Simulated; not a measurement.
# Si6O at 8 levels of theory: results, times and hardware

Si6O has 7 atoms, and is taken here with a charge of +1 and with spin multiplicity 2. A run at the CCSD(T)/def2-SVP level (122 basis functions) finished in 18 s, on 4 threads of an Arm Neoverse V2, building on an earlier run. Every run below took under a minute.

Neighbour distances: Si–Si 2.26 to 2.62 Å, Si–O 1.58 to 1.77 Å. Single points, run with an electronic-structure code. Settings: unrestricted; no search from other starts. Each one ran with 4 threads of an Arm Neoverse V2.

| Method | Basis | Energy (hartree) | Correlation energy (hartree) | Wall time | Notes |
| --- | --- | --- | --- | --- | --- |
| PBE-D4 | def2-TZVP (253 functions) | −1811.07280 | – | 7.0 s | started from an earlier run; also forces |
| r²SCAN-D4 | def2-TZVP (253 functions) | −1811.79671 | – | 17 s | started from an earlier run |
| HF | STO-3G (59 functions) | −1787.18409 | – | 0.60 s |  |
| HSE06-D4 | def2-TZVP (253 functions) | −1811.15617 | – | 14 s | started from an earlier run |
| PBE0-D4 | def2-TZVP (253 functions) | −1811.19618 | – | 17 s | started from an earlier run |
| ωB97M-V | def2-TZVP (253 functions) | −1811.86084 | – | 50 s | started from an earlier run |
| MP2 | def2-TZVP (253 functions) | −1809.07526 | −0.85080 | 10 s | 31 frozen orbitals; started from an earlier run |
| CCSD(T) | def2-SVP (122 functions) | −1808.28901 | −0.77492 | 18 s | 31 frozen orbitals; started from an earlier run |

No ratio to PBE-D4/def2-TZVP is drawn for the higher levels, since the runs differ in settings. ⟨S²⟩ of the unrestricted determinant reaches 0.92, against 0.75 for a pure spin state.

The CCSD(T)/def2-SVP run was launched with `dft run in.yaml --threads 4 --pin off --events-out ev --progress --plain --max-ram 4787MiB`.

Times are wall-clock times, each measured once on a host shared with other jobs, which makes it rough. The program was a development build of December 2026, and later builds may differ in speed. Results belong to these settings; their convergence is not shown here.
